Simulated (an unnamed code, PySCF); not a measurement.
How long does CCSD(T) take for C2H9NSi2?

C2H9NSi2 (SMILES C=CN([SiH3])[SiH3]) has 14 atoms, and is taken here as neutral and with spin multiplicity 1. A run at the CCSD(T)/def2-SVP level (123 basis functions) took 14 s in the unnamed code, on 2 threads of an Intel Xeon at 2.7 GHz.

Neighbour distances include: Si–N 1.75 Å, C–N 1.39 Å, C–C 1.33 Å, Si–H 1.46 to 1.47 Å. NMR calculations, computed with PySCF 2.14.0 (with in-house routines). Settings: density fitting.

Method     Basis                     Mean C shielding (ppm)  Mean H shielding (ppm)  HOMO–LUMO gap (eV)  Notes
LDA        pcSseg-1 (144 functions)  59.1                    26.14                   4.63                continuum solvent, methanol
CAM-B3LYP  6-31G (71 functions)      86.8                    28.37                   8.66
PBE0       pcSseg-1 (144 functions)  65.7                    26.89                   6.55                also field gradients and fields on a grid

No ratio to LDA/pcSseg-1 is drawn for CAM-B3LYP/6-31G or PBE0/pcSseg-1, since the runs differ in hardware and settings.

Another geometry was used too. Neighbour distances include: Si–N 1.78 Å, C–N 1.41 Å, C–C 1.35 Å, Si–H 1.50 to 1.51 Å. Single points, computed with the unnamed code. Each run used 2 threads of an Intel Xeon at 2.7 GHz.

Method   Basis                       Energy (hartree)  Correlation energy (hartree)  Wall time  Notes
MP2      def2-TZVPP (303 functions)  −714.16642        −0.79281                      11 s       13 frozen orbitals
CCSD(T)  def2-SVP (123 functions)    −713.74826        −0.73325                      14 s       13 frozen orbitals

No ratio is drawn from the two times, since the runs differ in settings.

Another geometry was used too. Neighbour distances include: Si–N 1.75 Å, C–N 1.39 Å, C–C 1.32 Å, Si–H 1.46 to 1.47 Å. Single point, computed with the unnamed code. Settings: def2-SVP (123 functions); no search from other starts. r²SCAN-D4 took 2.7 s on 2 threads of an Intel Xeon at 2.7 GHz. Result: energy −714.93579 hartree.

The CCSD(T)/def2-SVP run was launched with:
    dft run input.yaml --threads 2 --pin off --max-ram 4350MiB --events-out events.jsonl --progress --plain --runs-dir runs

Each time is the wall time of a single run on a shared host, where other jobs can slow it. The unnamed code was a development build of December 2026, and later builds may differ in speed. Unless noted, its times include a search for a lower state from other starts. The results hold for the settings shown, and need not be converged.
